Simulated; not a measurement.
Ti6GeN8: results and run times by method

The system is a supercell of composition Ti6GeN8. A run at the r²SCAN level (15 atoms, 4×4×4 k mesh) needed 14 s, on 8 threads of an Arm Neoverse V2. Every run below took under a minute.

Cell: 15 atoms, edges of 6.006 Å, angles of 60°, 10.21 Å³ per atom. Single points with forces, computed with an electronic-structure code. Settings: a 4×4×4 k mesh; no spin polarisation. Hardware for each run: 8 threads of an Arm Neoverse V2.

Method  Basis                         Gap (eV)  Largest force (eV/Å)  Wall time
LDA     PAW (an earlier set), 420 eV  none      0.287                 6.9 s
PBEsol  PAW (an earlier set), 420 eV  none      0.109                 7.0 s
r²SCAN  PAW (an earlier set), 500 eV  none      0.226                 14 s

No ratio to LDA is drawn for r²SCAN, since the runs differ in settings.

The r²SCAN run was launched with:
    dft run input.yaml --threads 8 --pin off --max-ram 19783MiB --backend cpu --events-out ev --progress --plain --runs-dir out

Each time is the wall time of a single run on a shared host, where other jobs can slow it. The program was a development build of December 2026, and later builds may differ in speed. The results hold for the settings shown, and need not be converged.
